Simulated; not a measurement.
# C2H5AlGa: results and run times by method

C2H5AlGa (SMILES [AlH2][CH][CH2][Ga]) has 9 atoms, and is taken here as neutral and with spin multiplicity 2. A run at the r²SCAN-D4/def2-SVP level (103 basis functions) needed 3.6 s, on 2 threads of an Intel Xeon Platinum 8488C (Sapphire Rapids).

Neighbour distances include: Ga–C 2.27 Å, Al–C 1.94 Å, C–C 1.45 Å, Al–H 1.55 to 1.58 Å. Single points, computed with an electronic-structure code. Settings: unrestricted. Hardware for each run: 2 threads of an Intel Xeon Platinum 8488C (Sapphire Rapids).

| Method | Basis | Energy (hartree) | Wall time | Notes |
| --- | --- | --- | --- | --- |
| r²SCAN-D4 | def2-SVP (103 functions) | −2245.95673 | 3.6 s | no search from other starts |
| HF | STO-3G (42 functions) | −2217.64263 | 9.9 s |  |

No cost ratio is given, since the runs differ in settings. ⟨S²⟩ of the unrestricted determinant reaches 1.93, against 0.75 for a pure spin state.

The r²SCAN-D4/def2-SVP run was launched with `dft run input.yaml --threads 2 --pin off --max-ram 4350MiB --events-out events.jsonl --progress --plain --runs-dir runs`.

Each time is the wall time of a single run on a shared host, where other jobs can slow it. The times of the program are those of a development build of December 2026. Unless noted, its times include a search for a lower state from other starts. The results hold for the settings shown, and need not be converged.
